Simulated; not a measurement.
# What HF and r²SCAN cost for AlHOClF

AlHOClF has 5 atoms, and is taken here as neutral and with spin multiplicity 1. A run at the r²SCAN-D4/def2-SVP level (69 basis functions) needed 2.0 s, on 1 thread of an Intel Xeon at 2.5 GHz (Skylake/Cascade Lake).

Neighbour distances: O–Cl 1.68 Å, Al–F 1.64 Å, Al–O 1.65 Å, Al–H 1.49 Å. Single points, computed with an electronic-structure code. Each one ran with 1 thread of an Intel Xeon at 2.5 GHz (Skylake/Cascade Lake).
- r²SCAN-D4 (def2-SVP, 69 functions; no search from other starts): 2.0 s; energy −877.83550 hartree
- HF (STO-3G, 29 functions): 0.39 s; energy −866.05116 hartree

No cost ratio is given, since the runs differ in settings.

The r²SCAN-D4/def2-SVP run was launched with `dft run input.yaml --threads 1 --pin off --max-ram 2610MiB --events-out events.jsonl --progress --plain --runs-dir runs`.

Each time is the wall time of a single run on a host shared with other jobs, which makes it rough. The times of the program are those of a development build of December 2026. Unless noted, its times include a search for a lower state from other starts. The results hold for the settings shown, and need not be converged.
